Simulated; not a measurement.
# Timings for Si96C97: PBEsol and HSE06

The system is a supercell of composition Si96C97 with a charge of +1 per cell. A run at the HSE06 level (193 atoms, 1×1×1 shifted k mesh) needed 2.8 min, on one NVIDIA GB200 GPU and 8 threads of an Arm Neoverse V2. Every run below took under five minutes.

Cell: 193 atoms, edges of 12.312, 15.994 and 10.076 Å, angles of 90°, 10.28 Å³ per atom. Single point with forces, populations and analysis of states, run with an electronic-structure code. Settings: plane waves to 420 eV with PAW; a 1×1×1 shifted k mesh; spin-polarised; symmetry off. HSE06 took 2.8 min on one NVIDIA GB200 GPU and 8 threads of an Arm Neoverse V2. Result: largest force 0.172 eV/Å.

At one k point in this cell, the results of HSE06 may be off.

Starting cell: 193 atoms, edges of 12.312, 15.994 and 10.076 Å, angles of 90°, 10.28 Å³ per atom. Its atoms' positions may differ from those above. Relaxation of the atoms, run with an electronic-structure code. Further output: populations. Settings: plane waves to 420 eV with PAW; a 1×1×1 shifted k mesh; spin-polarised; symmetry off. PBEsol took 16 s on one NVIDIA GB200 GPU and 8 threads of an Arm Neoverse V2. Result: gap 0.64 eV, net moment 1.00 μB.

The HSE06 run was launched with `dft run in.yaml --threads 8 --pin off --max-ram 118750MiB --runs-dir r --events-out ev --progress --plain --backend cuda --devices 0, --max-vram 170GiB`.

Times are wall-clock times, each measured once on a host shared with other jobs, which makes it rough. Other jobs may have used the GPU too. The program was a development build of December 2026, and later builds may differ in speed. With spin, its times can include a search for a lower state. Gaps lie between the cell's highest filled and lowest empty level on the k mesh. Results belong to these settings; their convergence is not shown here.
